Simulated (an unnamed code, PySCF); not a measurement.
# What CCSD(T) cost for C4H6ClNO

C4H6ClNO (SMILES C=C(CCl)NC=O) has 13 atoms, and is taken here as neutral and with spin multiplicity 1. A run at the CCSD(T)/def2-SVP level (132 basis functions) finished in 58 s in the unnamed code, on 2 threads of an Intel Xeon at 2.5 GHz (Skylake/Cascade Lake).

Neighbour distances include: C–Cl 1.80 Å, C–O 1.20 Å, C–N 1.36 to 1.40 Å, C–C 1.33 to 1.50 Å. NMR calculations, run with PySCF 2.14.0 (with in-house routines). Settings: density fitting. Each one ran with 1 thread of an Arm Neoverse V1.
- B97-D (6-31G*, 114 functions): mean C shielding 89.5 ppm, mean H shielding 27.02 ppm, HOMO–LUMO gap 4.34 eV
- PBE0 (pcSseg-1, 156 functions): mean C shielding 70.5 ppm, mean H shielding 25.88 ppm, HOMO–LUMO gap 6.44 eV

Another geometry was used too. Neighbour distances include: C–Cl 1.80 Å, C–O 1.21 Å, C–N 1.37 to 1.40 Å, C–C 1.34 to 1.50 Å. Single points, run with the unnamed code. Each run used 2 threads of an Intel Xeon at 2.5 GHz (Skylake/Cascade Lake).
- MP2 (def2-TZVPP, 312 functions; 11 frozen orbitals): 32 s; energy −745.16319 hartree, correlation energy −1.27336 hartree
- CCSD(T) (def2-SVP, 132 functions; 11 frozen orbitals): 58 s; energy −744.50826 hartree, correlation energy −1.10277 hartree

No cost ratio is given, since the runs differ in settings.

Neighbour distances include: C–Cl 1.80 Å, C–O 1.20 Å, C–N 1.36 to 1.40 Å, C–C 1.33 to 1.50 Å. Single point, run with the unnamed code. Settings: def2-SVP (132 functions); no search from other starts. r²SCAN-D4 took 5.1 s on 2 threads of an Intel Xeon at 2.5 GHz (Skylake/Cascade Lake). Result: energy −745.65870 hartree, HOMO–LUMO gap 4.74 eV.

The CCSD(T)/def2-SVP run was launched with `dft run input.yaml --threads 2 --pin off --max-ram 5220MiB --events-out events.jsonl --progress --plain --runs-dir runs`.

Times are wall-clock times, each measured once on a shared host, where other jobs can slow it. The times of the unnamed code are those of a development build of December 2026. Unless noted, its times include a search for a lower state from other starts. Results belong to these settings; their convergence is not shown here.
